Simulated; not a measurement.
C12H16Hf at 11 levels of theory: results, times and hardware

C12H16Hf (SMILES C[C]12[CH]3[CH]4[CH]5[CH]1[HfH2]45321678[CH]2[CH]1[CH]6[C]7(C)[CH]28) has 29 atoms, and is taken here as neutral and with spin multiplicity 1. A run at the CCSD(T)/def2-TZVPP level (652 basis functions) needed 2.7 min, on one NVIDIA H100 GPU and 11 threads of an AMD EPYC 7R13 (Zen 3).

Neighbour distances: Hf–C 2.46 to 2.54 Å, C–C 1.41 to 1.49 Å, Hf–H 1.86 Å, C–H 1.08 to 1.09 Å. Single points, computed with an electronic-structure code. Settings: core potential. Each run used one NVIDIA H100 GPU and 11 threads of an AMD EPYC 7R13 (Zen 3).

Method      Basis                        Energy (hartree)  Correlation energy (hartree)  HOMO–LUMO gap (eV)  Dipole (D)  Wall time  Notes
LDA         def2-TZVPP (652 functions)   −510.70140        –                             3.46                –           2.2 s
revPBE-D4   def2-TZVPP (652 functions)   −515.13940        –                             3.75                –           2.4 s
B97M-V      def2-TZVPP (652 functions)   −515.20086        –                             4.07                –           3.8 s
r²SCAN-D4   def2-TZVPP (652 functions)   −514.90311        –                             4.07                2.25        3.3 s      also forces
HSE06-D4    def2-TZVPP (652 functions)   −514.56624        –                             4.84                –           3.0 s
PBE0-D4     def2-TZVPP (652 functions)   −514.59756        –                             5.61                –           2.5 s
r²SCAN0-D4  def2-TZVPP (652 functions)   −514.82127        –                             5.83                –           3.0 s
PBE-QIDH    def2-TZVPP (652 functions)   −514.43681        –                             –                   –           4.4 s      12 frozen orbitals
MP2         def2-QZVPP (1245 functions)  −513.94016        −2.51551                      –                   –           8.5 s      12 frozen orbitals
RPA@PBE     def2-TZVPP (652 functions)   −514.97458        −3.69476                      –                   –           6.0 s      12 frozen orbitals
CCSD(T)     def2-TZVPP (652 functions)   −513.91307        −2.50894                      –                   –           2.7 min    12 frozen orbitals

No ratio to LDA/def2-TZVPP is drawn for the higher levels, because of different settings or a GPU on a shared host.

The CCSD(T)/def2-TZVPP run was launched with:
    dft run in.yaml --threads 11 --pin off --events-out ev --progress --plain --max-ram 120832MiB --backend cuda --devices 0, --max-vram 75GiB

Each time is the wall time of a single run on a shared host, where other jobs can slow it. The program was a development build of December 2026, and later builds may differ in speed. Unless noted, its times include a search for a lower state from other starts. The results hold for the settings shown, and need not be converged.
